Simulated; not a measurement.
# The cost of calculations on NbCoO4

The system is a crystal of composition NbCoO4. A run at the r²SCAN level (6 atoms, 8×12×8 k mesh) took 2.9 min, on 1 thread of an Arm Neoverse N1. Every run below took under ten minutes.

Cell: 6 atoms, space group P2/m, edges of 4.981, 3.035 and 5.715 Å, angles of 90°, 110.1° and 90°, 13.53 Å³ per atom. Single points with forces and stress, run with an electronic-structure code. Settings: an 8×12×8 k mesh; no spin polarisation. Each one ran with 1 thread of an Arm Neoverse N1.
- PBE (plane waves to 420 eV with PAW; also bands on a path, DOS, Bader charges, populations and fields on a grid): 6.2 min; gap 0.33 eV, pressure 0.0 GPa, largest force 0.001 eV/Å
- r²SCAN (plane waves to 500 eV with PAW): 2.9 min; gap 1.06 eV, pressure −4.1 GPa, largest force 0.508 eV/Å

No cost ratio is given, since the runs differ in settings.

The r²SCAN run was launched with `dft run input.yaml --threads 1 --pin off --max-ram 2560MiB --backend cpu --events-out ev --progress --plain --runs-dir out`.

Times are wall-clock times, each measured once on a host shared with other jobs, which makes it rough. The program was a development build of December 2026, and later builds may differ in speed. Gaps are read on the k mesh, which can miss the band edges. The results hold for the settings shown, and need not be converged.
